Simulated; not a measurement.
# Timings for C4H12GeO2: PBE, RPA@PBE and more

C4H12GeO2 has 19 atoms, and is taken here as neutral and with spin multiplicity 1. A run at the RPA@PBE/def2-TZVP level (306 basis functions) took 15 s, on 4 threads of an Arm Neoverse V2, building on an earlier run. Every run below took under a minute.

Neighbour distances include: Ge–O 1.80 Å, C–O 1.43 Å, C–C 1.52 to 1.53 Å, Ge–H 1.55 Å. Single points, computed with an electronic-structure code. Settings: def2-TZVP (306 functions); no search from other starts; started from an earlier run. Each run used 4 threads of an Arm Neoverse V2.

| Method | Energy (hartree) | Correlation energy (hartree) | HOMO–LUMO gap (eV) | Dipole (D) | Wall time | Notes |
| --- | --- | --- | --- | --- | --- | --- |
| PBE-D4 | −2386.55734 | – | 6.07 | 0.04 | 6.0 s | also forces |
| revPBE-D4 | −2387.02835 | – | 6.14 | – | 5.5 s |  |
| r²SCAN-D4 | −2387.06757 | – | 6.73 | – | 9.5 s |  |
| HF | −2383.69804 | – | 15.37 | – | 5.5 s |  |
| BHLYP-D4 | −2387.06351 | – | 10.84 | – | 8.5 s |  |
| PBE0-D4 | −2386.63689 | – | 8.53 | – | 8.5 s |  |
| MP2 | −2385.10359 | −1.40552 | – | – | 9.5 s | 15 frozen orbitals |
| RPA@PBE | −2385.86549 | −2.26743 | – | – | 15 s | 15 frozen orbitals |

No ratio to PBE-D4 is drawn for the higher levels, since the runs differ in settings.

The RPA@PBE run was launched with `dft run in.yaml --threads 4 --pin off --events-out ev --progress --plain --max-ram 4787MiB`.

Times are wall-clock times, each measured once on a shared host, where other jobs can slow it. The times of the program are those of a development build of December 2026. Results belong to these settings; their convergence is not shown here.
